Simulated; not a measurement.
# What HF and r²SCAN cost for GeSiSbH2F

GeSiSbH2F (SMILES F[SiH2][Ge]#[Sb]) has 6 atoms, and is taken here as neutral and with spin multiplicity 1. A run at the r²SCAN-D4/def2-SVP level (100 basis functions) needed 4.2 s, on 1 thread of an Arm Neoverse V1. Every run below took under ten seconds.

Neighbour distances: Ge–Sb 2.48 Å, Ge–Si 2.41 Å, Si–F 1.64 Å, Si–H 1.46 Å. Single points, computed with an electronic-structure code. Each one ran with 1 thread of an Arm Neoverse V1.

| Method | Basis | Energy (hartree) | Wall time | Notes |
| --- | --- | --- | --- | --- |
| r²SCAN-D4 | def2-SVP (100 functions) | −2707.41150 | 4.2 s | no search from other starts; core potential |
| HF | STO-3G (61 functions) | −8687.88151 | 1.9 s |  |

No cost ratio is given, since the runs differ in settings.

The r²SCAN-D4/def2-SVP run was launched with `dft run input.yaml --threads 1 --pin off --max-ram 2610MiB --events-out events.jsonl --progress --plain --runs-dir runs`.

Times are wall-clock times, each measured once on a shared host, where other jobs can slow it. The times of the program are those of a development build of December 2026. Unless noted, its times include a search for a lower state from other starts. Results belong to these settings; their convergence is not shown here.
